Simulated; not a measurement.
The cost of calculations on C3H7Al

C3H7Al has 11 atoms, and is taken here with a charge of +1 and with spin multiplicity 2. A run at the r²SCAN-D4/def2-SVP level (95 basis functions) needed 1.9 s, on 2 threads of an Intel Xeon Platinum 8488C (Sapphire Rapids). Every run below took under ten seconds.

Neighbour distances: C–C 1.50 to 1.55 Å, Al–H 1.56 Å, C–H 1.08 to 1.09 Å. No bond of normal length joins C3H6 and AlH, which come within 2.56 Å. Single points, computed with an electronic-structure code. Settings: unrestricted. Each one ran with 2 threads of an Intel Xeon Platinum 8488C (Sapphire Rapids).

Method     Basis                    Energy (hartree)  Wall time  Notes
r²SCAN-D4  def2-SVP (95 functions)  −360.31920        1.9 s      no search from other starts
HF         STO-3G (31 functions)    −355.03427        0.12 s

No ratio is drawn from the two times, since the runs differ in settings.

The r²SCAN-D4/def2-SVP run was launched with:
    dft run input.yaml --threads 2 --pin off --max-ram 4350MiB --events-out events.jsonl --progress --plain --runs-dir runs

Each time is the wall time of a single run on a host shared with other jobs, which makes it rough. The times of the program are those of a development build of December 2026. Unless noted, its times include a search for a lower state from other starts. Results belong to these settings; their convergence is not shown here.
